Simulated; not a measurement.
# Timings for LaTlCl4: PBE and r²SCAN

The system is a crystal of composition LaTlCl4. A run at the r²SCAN level (6 atoms, 6×6×4 k mesh) took 21 s, on 1 thread of an Intel Xeon at 2.7 GHz. Every run below took under five minutes.

Cell: 6 atoms, space group P4/mmm, edges of 4.901, 4.901 and 7.705 Å, angles of 90°, 30.84 Å³ per atom. Single points with forces and stress, run with an electronic-structure code. Settings: a 6×6×4 k mesh; no spin polarisation. Each one ran with 1 thread of an Intel Xeon at 2.7 GHz.

| Method | Basis | Gap (eV) | Pressure (GPa) | Largest force (eV/Å) | Wall time | Notes |
| --- | --- | --- | --- | --- | --- | --- |
| PBE | PAW, 420 eV | 3.18 | 0.0 | 0.004 | 72 s | also bands on a path, DOS, Bader charges and populations |
| r²SCAN | PAW, 500 eV | 3.68 | −0.6 | 0.030 | 21 s |  |

No cost ratio is given, since the runs differ in settings.

The r²SCAN run was launched with `dft run input.yaml --threads 1 --pin off --max-ram 2560MiB --backend cpu --events-out ev --progress --plain --runs-dir out`.

Times are wall-clock times, each measured once on a shared host, where other jobs can slow it. The program was a development build of December 2026, and later builds may differ in speed. Gaps are read on the k mesh, which can miss the band edges. Results belong to these settings; their convergence is not shown here.
